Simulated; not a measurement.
How long does BHLYP take for CH9AsSi2?

CH9AsSi2 has 13 atoms, and is taken here with a charge of +1 and with spin multiplicity 2. A run at the BHLYP-D3(BJ)/def2-TZVPP level (289 basis functions) needed 20 s, on 4 threads of an Arm Neoverse V2. Every run below took under a minute.

Neighbour distances include: C–As 1.98 Å, Si–Si 2.34 Å, Si–C 1.88 Å, As–H 1.52 to 1.53 Å. Single points, computed with an electronic-structure code. Settings: unrestricted. Each run used 4 threads of an Arm Neoverse V2.

Method        Basis                        Energy (hartree)  Wall time  Notes
B3LYP5        aug-cc-pVDZ (194 functions)  −2857.79208       24 s       also forces
BHLYP-D3(BJ)  def2-TZVPP (289 functions)   −2858.02628       20 s

No cost ratio is given, since the runs differ in settings.

The BHLYP-D3(BJ)/def2-TZVPP run was launched with:
    dft run in.yaml --threads 4 --pin off --events-out ev --progress --plain --max-ram 10444MiB

Times are wall-clock times, each measured once on a shared host, where other jobs can slow it. The times of the program are those of a development build of December 2026. Unless noted, its times include a search for a lower state from other starts. The results hold for the settings shown, and need not be converged.
